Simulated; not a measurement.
# How long does r²SCAN take for GaBPH2F?

GaBPH2F has 6 atoms, and is taken here as neutral and with spin multiplicity 1. A run at the r²SCAN-D4/def2-SVP level (88 basis functions) took 0.70 s, on 2 threads of an Intel Xeon 6975P-C (Granite Rapids). Every run below took under ten seconds.

Neighbour distances include: Ga–P 2.35 Å, Ga–F 1.77 Å, Ga–B 2.56 Å, B–P 1.70 Å. Single points, run with an electronic-structure code. Hardware for each run: 2 threads of an Intel Xeon 6975P-C (Granite Rapids).

| Method | Basis | Energy (hartree) | HOMO–LUMO gap (eV) | Wall time | Notes |
| --- | --- | --- | --- | --- | --- |
| r²SCAN-D4 | def2-SVP (88 functions) | −2391.57150 | 3.26 | 0.70 s | no search from other starts |
| HF | STO-3G (39 functions) | −2361.30927 | – | 0.18 s |  |

No ratio is drawn from the two times, since the runs differ in settings.

The r²SCAN-D4/def2-SVP run was launched with `dft run input.yaml --threads 2 --pin off --max-ram 4350MiB --events-out events.jsonl --progress --plain --runs-dir runs`.

Each time is the wall time of a single run on a host shared with other jobs, which makes it rough. The times of the program are those of a development build of December 2026. Unless noted, its times include a search for a lower state from other starts. Results belong to these settings; their convergence is not shown here.
